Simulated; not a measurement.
# AgCu7O4: results and run times by method

The system is a periodic cell of composition AgCu7O4. A run at the HSE06 level (48 atoms, 1×1×1 shifted k mesh) took 61 s, on one NVIDIA H100 GPU and 2 threads of an AMD EPYC 7R13 (Zen 3).

Cell: 48 atoms, space group P1, edges of 8.569 Å, angles of 90°, 13.11 Å³ per atom. Single point with forces, populations and analysis of states, computed with an electronic-structure code. Settings: plane waves to 420 eV with PAW; a 1×1×1 shifted k mesh; no spin polarisation; symmetry off. HSE06 took 61 s on one NVIDIA H100 GPU and 2 threads of an AMD EPYC 7R13 (Zen 3). Result: gap 2.47 eV, largest force 0.090 eV/Å.

At one k point in this cell, the results of HSE06 may be off.

Starting cell: 48 atoms, space group P1, edges of 8.561 Å, angles of 90°, 13.07 Å³ per atom. Relaxation of the atoms and part of the cell, computed with an electronic-structure code. Further output: populations. Settings: plane waves to 420 eV with PAW; a 1×1×1 shifted k mesh; no spin polarisation; symmetry off. PBEsol took 19 s on one NVIDIA H100 GPU and 2 threads of an AMD EPYC 7R13 (Zen 3). Result: relaxed volume 13.11 Å³/atom, gap 0.96 eV.

The HSE06 run was launched with `dft run in.yaml --threads 2 --pin off --max-ram 30400MiB --runs-dir r --events-out ev --progress --plain --backend cuda --devices 0, --max-vram 18GiB`.

Times are wall-clock times, each measured once on a shared host, where other jobs can slow it. Other jobs may have used the GPU too. The program was a development build of December 2026, and later builds may differ in speed. Gaps are read on the k mesh, which can miss the band edges. The 1×1×1 mesh is coarse, and a denser one would cost more. The results hold for the settings shown, and need not be converged.
